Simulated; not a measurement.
# What PBE and CCSD(T) cost for Si2H3Br

Si2H3Br has 6 atoms, and is taken here as neutral and with spin multiplicity 1. A run at the CCSD(T)/def2-TZVPP level (174 basis functions) finished in 43 s, on 2 threads of an Arm Neoverse V2. Every run below took under a minute.

Neighbour distances: Si–Br 2.21 Å, Si–Si 2.17 Å, Si–H 1.48 to 1.49 Å. Single points, computed with an electronic-structure code. Settings: def2-TZVPP (174 functions). Each run used 2 threads of an Arm Neoverse V2.

| Method | Energy (hartree) | Correlation energy (hartree) | HOMO–LUMO gap (eV) | Wall time | Notes |
| --- | --- | --- | --- | --- | --- |
| PBE-D4 | −3154.26351 | – | – | 1.8 s |  |
| r²SCAN-D4 | −3154.87524 | – | – | 4.0 s |  |
| B3LYP-D4 | −3155.02376 | – | – | 2.6 s |  |
| PBE0-D4 | −3154.40411 | – | 3.77 | 2.7 s |  |
| ωB97M-V | −3154.74495 | – | – | 9.0 s |  |
| CCSD(T) | −3152.59380 | −0.57523 | – | 43 s | 19 frozen orbitals |

With matching settings and hardware, r²SCAN-D4 took about 2.3 times as long as PBE-D4, ωB97M-V about 5.1 times and CCSD(T) about 24 times.

The CCSD(T) run was launched with `dft run in.yaml --threads 2 --pin off --events-out ev --progress --plain --max-ram 4352MiB`.

Times are wall-clock times, each measured once on a host shared with other jobs, which makes it rough. The times of the program are those of a development build of December 2026. Unless noted, its times include a search for a lower state from other starts. Results belong to these settings; their convergence is not shown here.
